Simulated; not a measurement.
# CH7AlGeO at 11 levels of theory: results, times and hardware

CH7AlGeO (SMILES [CH3][GeH]([OH])[AlH2]) has 11 atoms, and is taken here as neutral and with spin multiplicity 1. A run at the CCSD(T)/def2-TZVPP level (250 basis functions) needed 2.5 min, on 4 threads of an Arm Neoverse V2. Every run below took under five minutes.

Neighbour distances include: Al–Ge 2.50 Å, Ge–O 1.80 Å, Ge–C 1.96 Å, Ge–H 1.55 Å. Single points, run with an electronic-structure code. Each one ran with 4 threads of an Arm Neoverse V2.

| Method | Basis | Energy (hartree) | Correlation energy (hartree) | HOMO–LUMO gap (eV) | Dipole (D) | Wall time | Notes |
| --- | --- | --- | --- | --- | --- | --- | --- |
| LDA | def2-TZVPP (250 functions) | −2431.86996 | – | 2.94 | – | 1.2 s |  |
| BLYP-D4 | def2-TZVPP (250 functions) | −2437.07228 | – | 3.04 | – | 1.9 s |  |
| B97M-V | def2-TZVPP (250 functions) | −2436.57939 | – | 3.48 | – | 8.5 s |  |
| r²SCAN-D4 | def2-TZVPP (250 functions) | −2436.94296 | – | 3.56 | 1.75 | 4.6 s | also forces |
| CAM-B3LYP-D4 | def2-TZVPP (250 functions) | −2437.12507 | – | 7.15 | – | 3.5 s |  |
| HSE06-D4 | def2-TZVPP (250 functions) | −2436.52529 | – | 4.20 | – | 3.1 s |  |
| PBE0-D4 | def2-TZVPP (250 functions) | −2436.53764 | – | 4.96 | – | 2.7 s |  |
| PBE-QIDH | def2-TZVPP (250 functions) | −2436.10232 | – | – | – | 5.5 s | 16 frozen orbitals |
| MP2 | def2-QZVPP (483 functions) | −2435.28131 | −1.06311 | – | – | 21 s | 16 frozen orbitals |
| RPA@PBE | def2-TZVPP (250 functions) | −2435.36399 | −1.26624 | – | – | 5.5 s | 16 frozen orbitals |
| CCSD(T) | def2-TZVPP (250 functions) | −2434.99175 | −0.82829 | – | – | 2.5 min | 16 frozen orbitals |

With matching settings and hardware, PBE-QIDH/def2-TZVPP took about 4.6 times as long as LDA/def2-TZVPP, RPA@PBE/def2-TZVPP about 4.6 times and CCSD(T)/def2-TZVPP about 130 times. No ratio to LDA/def2-TZVPP is drawn for r²SCAN-D4/def2-TZVPP or MP2/def2-QZVPP, since the runs differ in settings.

The CCSD(T)/def2-TZVPP run was launched with `dft run in.yaml --threads 4 --pin off --events-out ev --progress --plain --max-ram 10444MiB`.

Each time is the wall time of a single run on a host shared with other jobs, which makes it rough. The program was a development build of December 2026, and later builds may differ in speed. Unless noted, its times include a search for a lower state from other starts. The results hold for the settings shown, and need not be converged.
